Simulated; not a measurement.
# C4H6BrFO: results and run times by method

C4H6BrFO (SMILES COC(Br)=C(C)F) has 13 atoms, and is taken here as neutral and with spin multiplicity 1. A run at the r²SCAN-D4/def2-SVP level (146 basis functions) took 0.66 s, on 4 threads of an AMD EPYC 9R45 (Zen 5). Every run below took under ten seconds.

Neighbour distances include: C–Br 1.93 Å, C–F 1.36 Å, C–O 1.34 to 1.42 Å, C–C 1.33 to 1.49 Å. Single points, run with an electronic-structure code. Hardware for each run: 4 threads of an AMD EPYC 9R45 (Zen 5).
- r²SCAN-D4 (def2-SVP, 146 functions; no search from other starts): 0.66 s; energy −2904.47411 hartree
- HF (STO-3G, 54 functions): 0.12 s; energy −2869.62564 hartree

No cost ratio is given, since the runs differ in settings.

The r²SCAN-D4/def2-SVP run was launched with `dft run input.yaml --threads 4 --pin off --max-ram 7830MiB --events-out events.jsonl --progress --plain --runs-dir runs`.

Each time is the wall time of a single run on a shared host, where other jobs can slow it. The times of the program are those of a development build of December 2026. Unless noted, its times include a search for a lower state from other starts. The results hold for the settings shown, and need not be converged.
